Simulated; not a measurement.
# What PBEsol and r²SCAN cost for C4H5F

C4H5F (SMILES C#CC(C)F) has 10 atoms, and is taken here as neutral and with spin multiplicity 3, which need not be its ground state. A run at the r²SCAN-D4/def2-SVP level (95 basis functions) finished in 12 s, on 2 threads of an AMD EPYC (Zen 3). Every run below took under a minute.

Neighbour distances: C–F 1.39 Å, C–C 1.20 to 1.52 Å, C–H 1.05 to 1.10 Å. Single point, run with an electronic-structure code. Settings: def2-SVP (95 functions); unrestricted; no search from other starts. r²SCAN-D4 took 12 s on 2 threads of an AMD EPYC (Zen 3). Result: energy −254.66262 hartree.

Another geometry was used too. Neighbour distances: C–F 1.48 Å, C–C 1.18 to 1.49 Å, C–H 1.01 to 1.17 Å. The geometry need not be a minimum. Single point, run with an electronic-structure code. Settings: cc-pVTZ-DK (220 functions); unrestricted. PBEsol-D4 took 25 s on 2 threads of an Arm Neoverse V1. Result: energy −253.94291 hartree.

The r²SCAN-D4/def2-SVP run was launched with `dft run input.yaml --threads 2 --pin off --max-ram 5220MiB --events-out events.jsonl --progress --plain --runs-dir runs`.

Each time is the wall time of a single run on a host shared with other jobs, which makes it rough. The times of the program are those of a development build of December 2026. Unless noted, its times include a search for a lower state from other starts. The results hold for the settings shown, and need not be converged.
